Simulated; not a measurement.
# What PBE and B3LYP cost for C22H12

C22H12 (SMILES c1cc2ccc3ccc4ccc5cccc6c(c1)c2c3c4c56) has 34 atoms, and is taken here as neutral and with spin multiplicity 1. A run at the B3LYP/def2-TZVP level (754 basis functions) finished in 34 s, on 8 threads of an Arm Neoverse V2.

Neighbour distances: C–C 1.36 to 1.47 Å, C–H 1.09 Å. Single points, computed with an electronic-structure code. Settings: def2-TZVP (754 functions). Each run used 8 threads of an Arm Neoverse V2.

| Method | Energy (hartree) | Wall time |
| --- | --- | --- |
| PBE | −844.86668 | 16 s |
| HF | −840.44434 | 43 s |
| B3LYP | −845.94135 | 34 s |
| PBE0 | −844.93903 | 45 s |
| ωB97X-V | −845.70595 | 81 s |

At the same numerical settings on the same kind of machine, PBE0 took about 2.9 times as long as PBE.

The B3LYP run was launched with `dft run input.yaml --threads 8 --pin off --max-ram 20480MiB --backend cpu --events-out ev --progress --plain --runs-dir out`.

Times are wall-clock times, each measured once on a host shared with other jobs, which makes it rough. The times of the program are those of a development build of December 2026. Unless noted, its times include a search for a lower state from other starts. The results hold for the settings shown, and need not be converged.
